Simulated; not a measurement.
# How long does CCSD(T) take for C3H6O2S?

C3H6O2S (SMILES OC(S)C1CO1) has 12 atoms, and is taken here as neutral and with spin multiplicity 1. A run at the CCSD(T)/def2-TZVPP level (281 basis functions) needed 5.7 min, on 4 threads of an Arm Neoverse V1.

Neighbour distances include: C–S 1.80 Å, C–O 1.40 to 1.43 Å, C–C 1.46 to 1.51 Å, S–H 1.34 Å. Single points, run with an electronic-structure code. Hardware for each run: 4 threads of an Arm Neoverse V1.

| Method | Basis | Energy (hartree) | Correlation energy (hartree) | HOMO–LUMO gap (eV) | Dipole (D) | Wall time | Notes |
| --- | --- | --- | --- | --- | --- | --- | --- |
| PBE-D4 | def2-TZVPP (281 functions) | −666.17131 | – | 5.42 | 1.80 | 3.3 s | also forces |
| r²SCAN-D4 | def2-TZVPP (281 functions) | −666.47409 | – | 6.01 | 1.88 | 6.5 s | also forces |
| B3LYP-D4 | def2-TZVPP (281 functions) | −666.67426 | – | 7.16 | 1.88 | 6.5 s | also forces |
| PBE0-D4 | def2-TZVPP (281 functions) | −666.21262 | – | 7.70 | – | 3.9 s |  |
| ωB97X-V | def2-TZVPP (281 functions) | −666.50110 | – | 12.23 | – | 10 s |  |
| B2PLYP | def2-TZVPP (281 functions) | −666.30833 | – | – | – | 8.0 s | 10 frozen orbitals |
| MP2 | def2-QZVPP (535 functions) | −665.67819 | −1.23893 | – | – | 39 s | 10 frozen orbitals |
| CCSD(T) | def2-TZVPP (281 functions) | −665.65760 | −1.24175 | – | – | 5.7 min | 10 frozen orbitals |

On like hardware and at like settings, r²SCAN-D4/def2-TZVPP took about 2.0 times as long as PBE-D4/def2-TZVPP, and B3LYP-D4/def2-TZVPP about 2.0 times. No ratio to PBE-D4/def2-TZVPP is drawn for the other higher levels, since the runs differ in settings.

The CCSD(T)/def2-TZVPP run was launched with `dft run in.yaml --threads 4 --pin off --events-out ev --progress --plain --max-ram 10444MiB`.

Times are wall-clock times, each measured once on a host shared with other jobs, which makes it rough. The program was a development build of December 2026, and later builds may differ in speed. Unless noted, its times include a search for a lower state from other starts. The results hold for the settings shown, and need not be converged.
